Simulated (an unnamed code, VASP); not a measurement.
# How long does r²SCAN take for Cs3GaSe3?

The system is a crystal of composition Cs3GaSe3. A relaxation of cell and atoms at the r²SCAN+rVV10 level (7 atoms, 4×4×4 k mesh) took 36 min in VASP, with 1 MPI rank on an Intel Xeon (Emerald Rapids).

Starting cell: 7 atoms, space group Pm-3m, edges of 6.968 Å, angles of 90°, 48.34 Å³ per atom. Relaxation of cell and atoms, computed with VASP 6.6.1. Settings: plane waves to 550 eV with PAW (Cs_sv, Ga_d, Se); a 4×4×4 k mesh; no spin polarisation. r²SCAN+rVV10 took 36 min with 1 MPI rank on an Intel Xeon (Emerald Rapids). Result: relaxed volume 50.99 Å³/atom, no gap.

The time of r²SCAN+rVV10 includes a first relaxation with PBE, which took 5.4 min.

Starting cell: 7 atoms, space group Pm-3m, edges of 6.420 Å, angles of 90°, 37.80 Å³ per atom. Relaxation of cell and atoms, run with the unnamed code. Settings: plane waves to 420 eV with PAW; a 4×4×4 k mesh; no spin polarisation; PBEsol. Result: relaxed volume 48.34 Å³/atom, no gap.

Each step of the r²SCAN+rVV10 run was launched with `mpirun -np 1 vasp_std > vasp.out`.

Times are wall-clock times, each measured once on a host shared with other jobs, which makes it rough. The unnamed code was a development build of December 2026. The results hold for the settings shown, and need not be converged.
